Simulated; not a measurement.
# Timings for CuBN2H: r²SCAN, CCSD(T) and more

CuBN2H (SMILES [N]=B[NH][Cu]) has 5 atoms, and is taken here as neutral and with spin multiplicity 2. A run at the CCSD(T)/def2-SVP level (78 basis functions) needed 45 s, on 1 thread of an Arm Neoverse V1. Every run below took under five minutes.

Neighbour distances: Cu–N 1.83 Å, B–N 1.32 to 1.36 Å, N–H 1.02 Å. Single points, computed with an electronic-structure code. Settings: unrestricted. Hardware for each run: 1 thread of an Arm Neoverse V1.

| Method | Basis | Energy (hartree) | Correlation energy (hartree) | Wall time | Notes |
| --- | --- | --- | --- | --- | --- |
| MP2 | def2-TZVPP (171 functions) | −1774.43167 | −1.30553 | 75 s | 8 frozen orbitals |
| CCSD(T) | def2-SVP (78 functions) | −1773.49057 | −0.75515 | 45 s | 8 frozen orbitals |

No cost ratio is given, since the runs differ in settings.

Another geometry was used too. Neighbour distances: Cu–N 1.81 Å, B–N 1.27 to 1.38 Å, N–H 1.01 Å. Single point, computed with an electronic-structure code. Settings: def2-SVP (78 functions); unrestricted; no search from other starts. r²SCAN-D4 took 6.3 s on 1 thread of an Arm Neoverse V1. Result: energy −1774.98395 hartree.

The CCSD(T)/def2-SVP run was launched with `dft run input.yaml --threads 1 --pin off --max-ram 2610MiB --events-out events.jsonl --progress --plain --runs-dir runs`.

Each time is the wall time of a single run on a host shared with other jobs, which makes it rough. The times of the program are those of a development build of December 2026. Unless noted, its times include a search for a lower state from other starts. The results hold for the settings shown, and need not be converged.
